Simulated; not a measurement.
# C2H9ClSi2 at 2 levels of theory: results, times and hardware

C2H9ClSi2 (SMILES C[SiH](Cl)C[SiH3]) has 14 atoms, and is taken here as neutral and with spin multiplicity 3, which need not be its ground state. A run at the PBE0/def2-SVPD level (187 basis functions) needed 53 s, on 2 threads of an Arm Neoverse V1. Every run below took under a minute.

Neighbour distances: Si–Cl 2.10 Å, Si–C 1.87 to 1.89 Å, Si–H 1.49 Å, C–H 1.10 Å. Single point, computed with an electronic-structure code. Settings: def2-SVPD (187 functions); unrestricted. PBE0 took 53 s on 2 threads of an Arm Neoverse V1. Result: energy −1119.75665 hartree.

Another geometry was used too. Neighbour distances: Si–Cl 2.04 Å, Si–C 1.90 Å, Si–H 1.46 to 1.47 Å, C–H 1.09 Å. Single point, computed with an electronic-structure code. Settings: def2-SVP (127 functions); unrestricted; no search from other starts. r²SCAN-D4 took 7.5 s on 2 threads of an Arm Neoverse V1. Result: energy −1120.10131 hartree.

The PBE0/def2-SVPD run was launched with `dft run input.yaml --threads 2 --pin off --max-ram 4350MiB --events-out events.jsonl --progress --plain --runs-dir runs`.

Each time is the wall time of a single run on a shared host, where other jobs can slow it. The program was a development build of December 2026, and later builds may differ in speed. Unless noted, its times include a search for a lower state from other starts. Results belong to these settings; their convergence is not shown here.
